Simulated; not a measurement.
# What HF and r²SCAN cost for CHCl2F2Si

CHCl2F2Si (SMILES F[C+](Cl)[SiH](F)Cl) has 7 atoms, and is taken here with a charge of +1 and with spin multiplicity 1. A run at the r²SCAN-D4/def2-SVP level (101 basis functions) needed 4.2 s, on 1 thread of an Arm Neoverse V2. Every run below took under ten seconds.

Neighbour distances include: Si–Cl 1.95 Å, C–Cl 1.61 Å, Si–F 1.58 Å, Si–C 2.06 Å. Single points, run with an electronic-structure code. Hardware for each run: 1 thread of an Arm Neoverse V2.
- r²SCAN-D4 (def2-SVP, 101 functions; no search from other starts): 4.2 s; energy −1447.27457 hartree, HOMO–LUMO gap 3.25 eV
- HF (STO-3G, 43 functions): 0.34 s; energy −1428.59674 hartree

No ratio is drawn from the two times, since the runs differ in settings.

The r²SCAN-D4/def2-SVP run was launched with `dft run input.yaml --threads 1 --pin off --max-ram 2610MiB --events-out events.jsonl --progress --plain --runs-dir runs`.

Each time is the wall time of a single run on a shared host, where other jobs can slow it. The program was a development build of December 2026, and later builds may differ in speed. Unless noted, its times include a search for a lower state from other starts. The results hold for the settings shown, and need not be converged.
